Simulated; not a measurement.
# How long does PBE0 take for Si2PNH8?

Si2PNH8 (SMILES [SiH3]N[SiH2]P) has 12 atoms, and is taken here as neutral and with spin multiplicity 3, which need not be its ground state. A run at the PBE0/def2-TZVPD level (238 basis functions) finished in 83 s, on 1 thread of an Arm Neoverse V2. Every run below took under five minutes.

Neighbour distances include: Si–P 2.28 Å, Si–N 1.74 to 1.75 Å, P–H 1.42 to 1.43 Å, Si–H 1.48 to 1.49 Å. Single point, computed with an electronic-structure code. Settings: def2-TZVPD (238 functions); unrestricted. PBE0 took 83 s on 1 thread of an Arm Neoverse V2. Result: energy −979.36265 hartree.

Another geometry was used too. Neighbour distances include: Si–P 2.24 Å, Si–N 1.73 to 1.74 Å, P–H 1.38 Å, Si–H 1.46 to 1.47 Å. Single point, run with an electronic-structure code. Settings: def2-SVP (108 functions); unrestricted; no search from other starts. r²SCAN-D4 took 12 s on 1 thread of an Arm Neoverse V2. Result: energy −979.27947 hartree.

The PBE0/def2-TZVPD run was launched with `dft run input.yaml --threads 1 --pin off --max-ram 2610MiB --events-out events.jsonl --progress --plain --runs-dir runs`.

Times are wall-clock times, each measured once on a shared host, where other jobs can slow it. The program was a development build of December 2026, and later builds may differ in speed. Unless noted, its times include a search for a lower state from other starts. The results hold for the settings shown, and need not be converged.
